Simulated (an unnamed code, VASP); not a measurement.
# What r²SCAN cost for B8F24

The system is a disordered cell of composition B8F24. A relaxation of the atoms at the r²SCAN-D3(BJ) level (32 atoms, 1×1×1 k mesh) took 2.3 min in the unnamed code, on 2 threads of an AMD EPYC 9R45 (Zen 5).

Starting cell: 32 atoms, edges of 8.320 Å, angles of 90°, 18.00 Å³ per atom. Relaxation of the atoms, run with the unnamed code. Settings: plane waves to 500 eV with PAW; a 1×1×1 k mesh; no spin polarisation. r²SCAN-D3(BJ) took 2.3 min on 2 threads of an AMD EPYC 9R45 (Zen 5). Result: gap 8.67 eV.

Cell: 32 atoms, edges of 8.320 Å, angles of 90°, 18.00 Å³ per atom. Its atoms' positions may differ from those above. Single point with forces, stress and fields on a grid, run with VASP 6.6.1. Settings: plane waves to 520 eV with PAW (B, F); a 1×1×1 k mesh; no spin polarisation; LDA. Result: gap 7.63 eV, pressure −0.2 GPa, largest force 0.305 eV/Å.

A busy host probably lengthened the run of LDA.

The r²SCAN-D3(BJ) run was launched with `dft run input.yaml --threads 2 --pin off --max-ram 5120MiB --backend cpu --events-out ev --progress --plain --runs-dir out`.

Each time is the wall time of a single run on a host shared with other jobs, which makes it rough. The unnamed code was a development build of December 2026, and later builds may differ in speed. Gaps lie between the cell's highest filled and lowest empty level on the k mesh. The 1×1×1 mesh is coarse, and a denser one would cost more. The results hold for the settings shown, and need not be converged.
